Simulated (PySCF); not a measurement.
# The cost of calculations on C2H4AsF

C2H4AsF (SMILES C#C.F[AsH2]) has 8 atoms, and is taken here as neutral and with spin multiplicity 1. An NMR calculation at the PBE0/pcSseg-2 level (227 basis functions) took 34 s in PySCF, on 1 thread of an Arm Neoverse V1.

Neighbour distances: As–F 1.79 Å, C–C 1.21 Å, As–H 1.53 Å, C–H 1.07 Å. No bond of normal length joins AsH2F and C2H2, which come within 2.95 Å. TDDFT calculation with polarisability, computed with PySCF 2.14.0 (with in-house routines). Settings: def2-SVPD (133 functions); density fitting. CAM-B3LYP (6 singlets and 2 triplets) took 17 s on 1 thread of an Arm Neoverse V1. Result: lowest singlet excitation 5.86 eV, HOMO–LUMO gap 9.53 eV.

The geometry is the same as above. NMR calculation with field gradients, computed with PySCF 2.14.0 (with in-house routines). Settings: pcSseg-2 (227 functions); density fitting. PBE0 took 34 s on 1 thread of an Arm Neoverse V1. Result: mean C shielding 106.5 ppm, mean H shielding 27.28 ppm, HOMO–LUMO gap 7.18 eV.

Each time is the wall time of a single run on a host shared with other jobs, which makes it rough. Results belong to these settings; their convergence is not shown here.
